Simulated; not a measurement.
# CH6AlO: results and run times by method

CH6AlO (SMILES [CH3][AlH][OH2+]) has 9 atoms, and is taken here with a charge of +1 and with spin multiplicity 1. A run at the CCSD(T)/def2-TZVPP level (188 basis functions) took 23 s, on 2 threads of an Arm Neoverse V2. Every run below took under a minute.

Neighbour distances include: Al–O 1.89 Å, Al–C 1.91 Å, Al–H 1.56 Å, O–H 0.97 Å. Single points, run with an electronic-structure code. Settings: def2-TZVPP (188 functions). Each run used 2 threads of an Arm Neoverse V2.

| Method | Energy (hartree) | Correlation energy (hartree) | HOMO–LUMO gap (eV) | Wall time | Notes |
| --- | --- | --- | --- | --- | --- |
| PBE-D4 | −358.92342 | – | – | 1.4 s |  |
| r²SCAN-D4 | −359.11219 | – | – | 2.6 s |  |
| B3LYP-D4 | −359.24024 | – | – | 1.9 s |  |
| PBE0-D4 | −358.95809 | – | 7.66 | 2.0 s |  |
| ωB97M-V | −359.13067 | – | – | 6.5 s |  |
| CCSD(T) | −358.55055 | −0.54707 | – | 23 s | 7 frozen orbitals |

On like hardware and at like settings, r²SCAN-D4 took about 1.8 times as long as PBE-D4, ωB97M-V about 4.5 times and CCSD(T) about 16 times.

The CCSD(T) run was launched with `dft run in.yaml --threads 2 --pin off --events-out ev --progress --plain --max-ram 4352MiB`.

Times are wall-clock times, each measured once on a shared host, where other jobs can slow it. The times of the program are those of a development build of December 2026. Unless noted, its times include a search for a lower state from other starts. The results hold for the settings shown, and need not be converged.
